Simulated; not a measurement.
# MgGeH3 at 6 levels of theory: results, times and hardware

MgGeH3 has 5 atoms, and is taken here as neutral and with spin multiplicity 2. A run at the CCSD(T)/def2-TZVPP level (122 basis functions) needed 22 s, on 2 threads of an Arm Neoverse V1. Every run below took under a minute.

Neighbour distances: Mg–Ge 2.63 Å, Ge–H 1.65 Å, Mg–H 2.07 Å. Single points, run with an electronic-structure code. Settings: def2-TZVPP (122 functions); unrestricted. Each run used 2 threads of an Arm Neoverse V1.
- PBE-D4: 2.3 s; energy −2278.41004 hartree
- r²SCAN-D4: 5.5 s; energy −2278.81546 hartree
- B3LYP-D4: 3.3 s; energy −2278.92840 hartree
- PBE0-D4: 3.3 s; energy −2278.48284 hartree
- ωB97M-V: 13 s; energy −2278.70485 hartree
- CCSD(T) (10 frozen orbitals): 22 s; energy −2277.18429 hartree, correlation energy −0.49346 hartree

No ratio to PBE-D4 is drawn for the higher levels, because of different settings or searches for a lower state.

The CCSD(T) run was launched with `dft run in.yaml --threads 2 --pin off --events-out ev --progress --plain --max-ram 4352MiB`.

Each time is the wall time of a single run on a host shared with other jobs, which makes it rough. The times of the program are those of a development build of December 2026. Unless noted, its times include a search for a lower state from other starts. The results hold for the settings shown, and need not be converged.
